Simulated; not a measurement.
# CHGaN: results and run times by method

CHGaN has 4 atoms, and is taken here with a charge of +1 and with spin multiplicity 1. A run at the CCSD(T)/def2-TZVPP level (124 basis functions) finished in 5.7 s, on 1 thread of an Intel Xeon 6975P-C (Granite Rapids).

Neighbour distances: C–N 1.16 Å, N–H 1.01 Å. No bond of normal length joins CHN and Ga, which come within 2.55 Å. Single points, computed with an electronic-structure code. Each one ran with 1 thread of an Intel Xeon 6975P-C (Granite Rapids).

| Method | Basis | Energy (hartree) | Correlation energy (hartree) | HOMO–LUMO gap (eV) | Wall time | Notes |
| --- | --- | --- | --- | --- | --- | --- |
| PBE0 | def2-TZVPD (137 functions) | −2017.69899 | – | 6.76 | 4.8 s | also forces |
| CCSD(T) | def2-TZVPP (124 functions) | −2016.49070 | −0.54379 | – | 5.7 s | 11 frozen orbitals |

No cost ratio is given, since the runs differ in settings.

Another geometry was used too. Neighbour distances: C–N 1.15 Å, N–H 1.00 Å. No bond of normal length joins CHN and Ga, which come within 2.57 Å. Single point, computed with an electronic-structure code. Settings: def2-SVP (65 functions); no search from other starts. r²SCAN-D4 took 0.75 s on 1 thread of an Intel Xeon 6975P-C (Granite Rapids). Result: energy −2017.63980 hartree, HOMO–LUMO gap 5.37 eV.

The CCSD(T)/def2-TZVPP run was launched with `dft run input.yaml --threads 1 --pin off --max-ram 2610MiB --events-out events.jsonl --progress --plain --runs-dir runs`.

Times are wall-clock times, each measured once on a shared host, where other jobs can slow it. The program was a development build of December 2026, and later builds may differ in speed. Unless noted, its times include a search for a lower state from other starts. The results hold for the settings shown, and need not be converged.
